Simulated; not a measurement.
# How long does CCSD(T) take for C5H6OSSi?

C5H6OSSi (SMILES O=Cc1cscc1[SiH3]) has 14 atoms, and is taken here as neutral and with spin multiplicity 1. A run at the CCSD(T)/def2-SVP level (150 basis functions) needed 70 s, on 2 threads of an Arm Neoverse V2. Every run below took under five minutes.

Neighbour distances include: C–S 1.72 to 1.74 Å, Si–C 1.89 Å, C–O 1.21 Å, C–C 1.37 to 1.47 Å. Single points, run with an electronic-structure code. Each run used 2 threads of an Arm Neoverse V2.

| Method | Basis | Energy (hartree) | Correlation energy (hartree) | Wall time | Notes |
| --- | --- | --- | --- | --- | --- |
| MP2 | def2-TZVPP (354 functions) | −955.57522 | −1.31351 | 26 s | 16 frozen orbitals |
| CCSD(T) | def2-SVP (150 functions) | −954.87762 | −1.16173 | 70 s | 16 frozen orbitals |

No ratio is drawn from the two times, since the runs differ in settings.

Another geometry was used too. Neighbour distances include: C–S 1.70 to 1.73 Å, Si–C 1.88 Å, C–O 1.21 Å, C–C 1.36 to 1.45 Å. Single point, computed with an electronic-structure code. Settings: def2-SVP (150 functions); no search from other starts. r²SCAN-D4 took 4.5 s on 2 threads of an Arm Neoverse V2. Result: energy −956.41319 hartree, HOMO–LUMO gap 3.55 eV.

The CCSD(T)/def2-SVP run was launched with `dft run input.yaml --threads 2 --pin off --max-ram 5220MiB --events-out events.jsonl --progress --plain --runs-dir runs`.

Times are wall-clock times, each measured once on a host shared with other jobs, which makes it rough. The program was a development build of December 2026, and later builds may differ in speed. Unless noted, its times include a search for a lower state from other starts. The results hold for the settings shown, and need not be converged.
